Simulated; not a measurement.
# The cost of calculations on AgPHOF3

AgPHOF3 has 7 atoms, and is taken here as neutral and with spin multiplicity 3, which need not be its ground state. A run at the PBE0/def2-TZVPD level (252 basis functions) took 8.4 s, on 2 threads of an Intel Xeon 6975P-C (Granite Rapids).

Neighbour distances include: Ag–P 2.33 Å, Ag–F 2.30 Å, P–F 1.61 Å, P–O 1.48 Å. Single point, computed with an electronic-structure code. Settings: def2-TZVPD (252 functions); unrestricted; core potential. PBE0 took 8.4 s on 2 threads of an Intel Xeon 6975P-C (Granite Rapids). Result: energy −863.38477 hartree.

Another geometry was used too. Neighbour distances include: Ag–P 2.39 Å, Ag–F 2.39 Å, P–F 1.65 Å, P–O 1.45 Å. Single point, run with an electronic-structure code. Settings: def2-SVP (110 functions); unrestricted; no search from other starts; core potential. r²SCAN-D4 took 2.2 s on 2 threads of an Intel Xeon 6975P-C (Granite Rapids). Result: energy −863.09293 hartree.

The PBE0/def2-TZVPD run was launched with `dft run input.yaml --threads 2 --pin off --max-ram 5220MiB --events-out events.jsonl --progress --plain --runs-dir runs`.

Times are wall-clock times, each measured once on a host shared with other jobs, which makes it rough. The times of the program are those of a development build of December 2026. Unless noted, its times include a search for a lower state from other starts. Results belong to these settings; their convergence is not shown here.
